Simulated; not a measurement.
# How long does CCSD(T) take for PHS?

PHS has 3 atoms, and is taken here with a charge of +1 and with spin multiplicity 2. A run at the CCSD(T)/def2-QZVPP level (170 basis functions) took 28 s, on 4 threads of an Arm Neoverse V1.

Neighbour distances: P–S 1.92 Å, P–H 1.44 Å. Single points, run with an electronic-structure code. Settings: unrestricted.

| Method | Basis | Energy (hartree) | Correlation energy (hartree) | Wall time | Hardware | Notes |
| --- | --- | --- | --- | --- | --- | --- |
| BLYP | def2-QZVPP (170 functions) | −739.85407 | – | 4.7 s | 1 thread, Arm Neoverse V1 |  |
| PBE | def2-QZVPP (170 functions) | −739.51512 | – | 4.2 s | 1 thread, Arm Neoverse V1 |  |
| B97M-V | def2-QZVPP (170 functions) | −739.64270 | – | 15 s | 1 thread, Arm Neoverse V1 |  |
| r²SCAN | def2-QZVPP (170 functions) | −739.78266 | – | 11 s | 1 thread, Arm Neoverse V1 |  |
| HF | def2-QZVPP (170 functions) | −738.57494 | – | 19 s | 1 thread, Arm Neoverse V1 |  |
| B3LYP | def2-QZVPP (170 functions) | −739.87477 | – | 6.0 s | 1 thread, Arm Neoverse V1 |  |
| PBE0 | def2-QZVPP (170 functions) | −739.56439 | – | 7.0 s | 1 thread, Arm Neoverse V1 |  |
| ωB97M-V | def2-QZVPP (170 functions) | −739.78867 | – | 17 s | 1 thread, Arm Neoverse V1 |  |
| B2PLYP | def2-QZVPP (170 functions) | −739.59308 | – | 15 s | 1 thread, Arm Neoverse V1 | 10 frozen orbitals |
| CCSD(T) | def2-TZVPP (98 functions) | −738.88030 | −0.32650 | 15 s | 1 × NVIDIA H100 + 2 threads, AMD EPYC 7R13 (Zen 3) | 10 frozen orbitals |
| CCSD(T) | def2-QZVPP (170 functions) | −738.92253 | −0.34758 | 28 s | 4 threads, Arm Neoverse V1 | 10 frozen orbitals |

No ratio to PBE/def2-QZVPP is drawn for the higher levels, because of different hardware or settings or searches for a lower state. ⟨S²⟩ of the unrestricted determinant reaches 0.95, against 0.75 for a pure spin state. The T1 diagnostic reaches 0.054, so coupled cluster is less dependable here than usual.

The CCSD(T)/def2-QZVPP run was launched with `dft run in.yaml --threads 4 --pin off --events-out ev --progress --plain --max-ram 9574MiB`.

Each time is the wall time of a single run on a shared host, where other jobs can slow it. Other jobs may have used the GPU too. The program was a development build of December 2026, and later builds may differ in speed. Unless noted, its times include a search for a lower state from other starts. The results hold for the settings shown, and need not be converged.
